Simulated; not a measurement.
# The cost of calculations on GeSiHSF

GeSiHSF (SMILES F[SiH]=[Ge]=[S]) has 5 atoms, and is taken here as neutral and with spin multiplicity 3, which need not be its ground state. A run at the r²SCAN-D4/def2-SVP level (87 basis functions) took 2.4 s, on 2 threads of an Arm Neoverse V2. Every run below took under ten seconds.

Neighbour distances: Ge–S 2.13 Å, Ge–Si 2.31 Å, Si–F 1.63 Å, Si–H 1.46 Å. Single points, run with an electronic-structure code. Settings: unrestricted. Each run used 2 threads of an Arm Neoverse V2.
- r²SCAN-D4 (def2-SVP, 87 functions; no search from other starts): 2.4 s; energy −2864.48836 hartree
- HF (STO-3G, 42 functions): 1.5 s; energy −2829.08929 hartree

No cost ratio is given, since the runs differ in settings.

The r²SCAN-D4/def2-SVP run was launched with `dft run input.yaml --threads 2 --pin off --max-ram 4350MiB --events-out events.jsonl --progress --plain --runs-dir runs`.

Times are wall-clock times, each measured once on a shared host, where other jobs can slow it. The program was a development build of December 2026, and later builds may differ in speed. Unless noted, its times include a search for a lower state from other starts. The results hold for the settings shown, and need not be converged.
